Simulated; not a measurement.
# Timings for C42H34Si2: PBE, PBE0 and more

C42H34Si2 (SMILES C[Si](C)(C)C#CC#Cc1ccc(C#Cc2ccc(C#Cc3ccc(C#Cc4ccc(C#C[Si](C)(C)C)cc4)cc3)cc2)cc1) has 78 atoms, and is taken here as neutral and with spin multiplicity 1. A run at the PBE0-D4/def2-TZVP level (1580 basis functions) needed 20 s, on one NVIDIA H100 GPU and 5 threads of an AMD EPYC 7R13 (Zen 3), building on an earlier run. Every run below took under a minute.

Neighbour distances: Si–C 1.85 to 1.89 Å, C–C 1.23 to 1.42 Å, C–H 1.10 to 1.11 Å. Single points, computed with an electronic-structure code. Settings: def2-TZVP (1580 functions); no search from other starts; density fitting; started from an earlier run. Hardware for each run: one NVIDIA H100 GPU and 5 threads of an AMD EPYC 7R13 (Zen 3).
- PBE-D4 (also forces): 18 s; energy −2198.00667 hartree, HOMO–LUMO gap 1.87 eV, dipole 0.70 D
- r²SCAN-D4 (also forces): 23 s; energy −2199.34555 hartree, HOMO–LUMO gap 2.03 eV, dipole 0.72 D
- PBE0-D4: 20 s; energy −2198.17186 hartree, HOMO–LUMO gap 3.19 eV

No ratio to PBE-D4 is drawn for r²SCAN-D4 or PBE0-D4, because of different settings or a start from an earlier run.

The PBE0-D4 run was launched with `dft run in.yaml --threads 5 --pin off --events-out ev --progress --plain --max-ram 66560MiB --backend cuda --devices 0, --max-vram 37GiB`.

Each time is the wall time of a single run on a host shared with other jobs, which makes it rough. Other jobs may have used the GPU too. The times of the program are those of a development build of December 2026. Results belong to these settings; their convergence is not shown here.
